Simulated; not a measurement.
# GeN2H6: results and run times by method

GeN2H6 has 9 atoms, and is taken here as neutral and with spin multiplicity 1. A run at the CCSD(T)/def2-TZVPP level (194 basis functions) needed 56 s, on 4 threads of an Arm Neoverse V1, building on an earlier run. Every run below took under a minute.

Neighbour distances: Ge–N 1.84 Å, Ge–H 1.53 Å, N–H 1.01 Å. Single points, run with an electronic-structure code. Settings: no search from other starts; started from an earlier run. Each run used 4 threads of an Arm Neoverse V1.

| Method | Basis | Energy (hartree) | Correlation energy (hartree) | HOMO–LUMO gap (eV) | Wall time | Notes |
| --- | --- | --- | --- | --- | --- | --- |
| BLYP-D4 | def2-TZVP (146 functions) | −2190.20458 | – | 5.07 | 1.1 s |  |
| PBE-D4 | def2-TZVP (146 functions) | −2189.73151 | – | 5.21 | 1.1 s |  |
| r²SCAN-D4 | def2-TZVP (146 functions) | −2190.11279 | – | 6.08 | 2.2 s |  |
| HF | def2-TZVP (146 functions) | −2187.82928 | – | 13.63 | 0.70 s |  |
| CAM-B3LYP-D4 | def2-TZVP (146 functions) | −2190.26111 | – | 9.66 | 1.6 s |  |
| LC-ωPBE | def2-TZVP (146 functions) | −2189.85244 | – | 12.37 | 1.4 s |  |
| PBE0-D4 | def2-TZVP (146 functions) | −2189.79569 | – | 7.45 | 1.4 s |  |
| B2PLYP | def2-TZVP (146 functions) | −2189.72127 | – | – | 2.3 s | 11 frozen orbitals |
| MP2 | def2-TZVP (146 functions) | −2188.50983 | −0.68053 | – | 1.0 s | 11 frozen orbitals |
| RPA@PBE | def2-TZVP (146 functions) | −2188.86189 | −1.08220 | – | 2.0 s | 11 frozen orbitals |
| CCSD(T) | def2-TZVPP (194 functions) | −2188.58174 | −0.74826 | – | 56 s | 11 frozen orbitals |

No ratio to PBE-D4/def2-TZVP is drawn for the higher levels, because of different settings or a start from an earlier run.

The CCSD(T)/def2-TZVPP run was launched with `dft run in.yaml --threads 4 --pin off --events-out ev --progress --plain --max-ram 3916MiB`.

Times are wall-clock times, each measured once on a host shared with other jobs, which makes it rough. The program was a development build of December 2026, and later builds may differ in speed. The results hold for the settings shown, and need not be converged.
